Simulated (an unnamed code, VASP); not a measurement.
# Pd at 3 levels of theory: results, times and hardware

The system is a crystal of composition Pd. A run at the r²SCAN level (2 atoms, 11×11×11 k mesh) took 9.3 s in the unnamed code, on 1 thread of an AMD EPYC 7R32 (Zen 2).

Cell: 2 atoms, space group Fd-3m, edges of 4.106 Å, angles of 60°, 24.48 Å³ per atom. Single points with forces, stress and bands on a path, computed with the unnamed code. Settings: an 11×11×11 k mesh; no spin polarisation. Each one ran with 1 thread of an AMD EPYC 7R32 (Zen 2).
- LDA (all-electron LAPW): 25 s; no gap, pressure −7.5 GPa
- PBEsol (all-electron LAPW): 26 s; no gap, pressure −4.5 GPa
- r²SCAN (plane waves to 500 eV with PAW (an earlier set); also field gradients): 9.3 s; no gap, pressure −2.4 GPa

No ratio to LDA is drawn for r²SCAN, since the runs differ in settings.

Starting cell: 2 atoms, space group Fd-3m, edges of 3.648 Å, angles of 60°, 17.17 Å³ per atom. Relaxations of cell and atoms, run with VASP 6.6.1. Settings: a 6×6×6 k mesh; no spin polarisation.
- PBEsol (plane waves to 600 eV with PAW (Pd)): relaxed volume 22.82 Å³/atom, no gap
- r²SCAN (plane waves to 550 eV with PAW (Pd)): relaxed volume 23.58 Å³/atom, no gap

The r²SCAN (unnamed code) run was launched with `dft run input.yaml --threads 1 --pin off --max-ram 2048MiB --backend cpu --events-out ev --progress --plain --runs-dir out`.

Each time is the wall time of a single run on a shared host, where other jobs can slow it. The times of the unnamed code are those of a development build of December 2026. The results hold for the settings shown, and need not be converged.
